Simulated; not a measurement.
# The cost of calculations on CClF2NSi

CClF2NSi has 6 atoms, and is taken here with a charge of −1 and with spin multiplicity 2. A run at the CCSD(T)/def2-SVP level (92 basis functions) finished in 55 s, on 1 thread of an Arm Neoverse V2. Every run below took under a minute.

Neighbour distances: Si–Cl 2.25 Å, Si–F 1.65 Å, Si–C 1.94 Å, C–N 1.18 Å. Single points, computed with an electronic-structure code. Settings: def2-SVP (92 functions); unrestricted. Each one ran with 1 thread of an Arm Neoverse V2.

| Method | Energy (hartree) | Correlation energy (hartree) | Wall time | Notes |
| --- | --- | --- | --- | --- |
| PBE | −1041.31994 | – | 4.8 s |  |
| SVWN5 | −1037.27535 | – | 2.1 s |  |
| r²SCAN | −1041.76977 | – | 13 s |  |
| HF | −1039.33197 | – | 5.1 s |  |
| B3LYP | −1041.97959 | – | 6.0 s |  |
| PBE0-D4 | −1041.38824 | – | 6.9 s |  |
| ωB97M-V | −1041.84305 | – | 28 s |  |
| B2PLYP | −1041.44568 | – | 8.7 s | 14 frozen orbitals |
| MP2 | −1040.18953 | −0.85756 | 5.1 s | 14 frozen orbitals |
| CCSD(T) | −1040.23784 | −0.90587 | 55 s | 14 frozen orbitals |

No ratio to PBE is drawn for the higher levels, because of different settings or searches for a lower state. MP2 gives 95 % of the correlation energy of CCSD(T).

The CCSD(T) run was launched with `dft run in.yaml --threads 1 --pin off --max-ram 3480MiB --events-out events.jsonl --progress --plain --runs-dir runs`.

Times are wall-clock times, each measured once on a shared host, where other jobs can slow it. The program was a development build of December 2026, and later builds may differ in speed. Unless noted, its times include a search for a lower state from other starts. Results belong to these settings; their convergence is not shown here.
